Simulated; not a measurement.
# What PBE and HSE06 cost for NbIn15O24

The system is a supercell of composition NbIn15O24 with a charge of +1 per cell. A run at the HSE06 level (40 atoms, 1×1×1 shifted k mesh) finished in 6.2 min, on 8 threads of an Arm Neoverse N1, building on an earlier run. Every run below took under ten minutes.

Cell: 40 atoms, edges of 8.910 Å, angles of 109.5°, 13.61 Å³ per atom. Single points with forces, computed with an electronic-structure code. Settings: a 1×1×1 shifted k mesh; spin-polarised; total moment held. Each one ran with 8 threads of an Arm Neoverse N1.

| Method | Basis | Gap (eV) | Largest force (eV/Å) | Net moment (μB) | Wall time | Notes |
| --- | --- | --- | --- | --- | --- | --- |
| PBE | PAW (an earlier set), 550 eV | 0.49 | 0.040 | 1.00 | 30 s |  |
| r²SCAN | PAW (an earlier set), 500 eV | 0.86 | 0.349 | 1.00 | 39 s |  |
| HSE06 | PAW (an earlier set), 420 eV | 1.82 | 0.426 | 1.00 | 6.2 min | started from an earlier run; also populations, field gradients and analysis of states |

No ratio to PBE is drawn for r²SCAN or HSE06, since the runs differ in settings.

The HSE06 run was launched with `dft run input.yaml --threads 8 --pin off --max-ram 18841MiB --backend cpu --events-out ev --progress --plain --runs-dir out`.

Each time is the wall time of a single run on a host shared with other jobs, which makes it rough. The program was a development build of December 2026, and later builds may differ in speed. With spin, its times can include a search for a lower state. Gaps lie between the cell's highest filled and lowest empty level on the k mesh. The 1×1×1 mesh is coarse, and a denser one would cost more. The results hold for the settings shown, and need not be converged.
